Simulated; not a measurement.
# La4AuAg3Sb8 at 3 levels of theory: results, times and hardware

The system is a crystal of composition La4AuAg3Sb8. A relaxation of cell and atoms at the r²SCAN level (16 atoms, 8×4×4 k mesh) needed 19 min, on 4 threads of an Intel Xeon at 2.7 GHz.

Starting cell: 16 atoms, space group Pmm2, edges of 4.399, 8.797 and 11.055 Å, angles of 90°, 26.74 Å³ per atom. Relaxations of cell and atoms, run with an electronic-structure code. Settings: an 8×4×4 k mesh; no spin polarisation.
- PBE (plane waves to 420 eV with PAW; also fields on a grid): 3.6 min on 4 threads of an AMD EPYC 9R45 (Zen 5); relaxed volume 26.82 Å³/atom, no gap
- PBEsol (plane waves to 420 eV with PAW; also fields on a grid): 12 min on 4 threads of an Intel Xeon Platinum 8259CL (Cascade Lake); relaxed volume 25.47 Å³/atom, no gap
- r²SCAN (plane waves to 500 eV with PAW): 19 min on 4 threads of an Intel Xeon at 2.7 GHz; relaxed volume 26.77 Å³/atom, no gap

No ratio to PBE is drawn for r²SCAN, since the runs differ in hardware and settings.

The r²SCAN run was launched with `dft run input.yaml --threads 4 --pin off --max-ram 10240MiB --backend cpu --events-out ev --progress --plain --runs-dir out`.

Each time is the wall time of a single run on a host shared with other jobs, which makes it rough. The times of the program are those of a development build of December 2026. The results hold for the settings shown, and need not be converged.
